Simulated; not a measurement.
# HfO2: results and run times by method

The system is a periodic cell of composition HfO2. A run at the r²SCAN level (96 atoms, 1×1×1 shifted k mesh) needed 23 s, on one NVIDIA H100 GPU and 4 threads of an AMD EPYC 7R13 (Zen 3).

Cell: 96 atoms, space group P1, edges of 10.528, 10.695 and 10.889 Å, angles of 90°, 99.6° and 90°, 12.59 Å³ per atom. Single points with forces, populations and analysis of states, run with an electronic-structure code. Settings: a 1×1×1 shifted k mesh; no spin polarisation; symmetry off. Each run used one NVIDIA H100 GPU and 4 threads of an AMD EPYC 7R13 (Zen 3).
- PBE (plane waves to 420 eV with PAW; also fields on a grid): 19 s; gap 3.67 eV, largest force 2.531 eV/Å
- r²SCAN (plane waves to 500 eV with PAW): 23 s; gap 4.10 eV, largest force 2.544 eV/Å

No cost ratio is given, since the runs differ in settings. The forces show that the atoms are well away from equilibrium. A busy host probably lengthened the runs of PBE and r²SCAN.

The r²SCAN run was launched with `dft run in.yaml --threads 4 --pin off --max-ram 42750MiB --runs-dir r --events-out ev --progress --plain --backend cuda --devices 0, --max-vram 37GiB`.

Each time is the wall time of a single run on a host shared with other jobs, which makes it rough. Other jobs may have used the GPU too. The program was a development build of December 2026, and later builds may differ in speed. Gaps are read on the k mesh, which can miss the band edges. The results hold for the settings shown, and need not be converged.
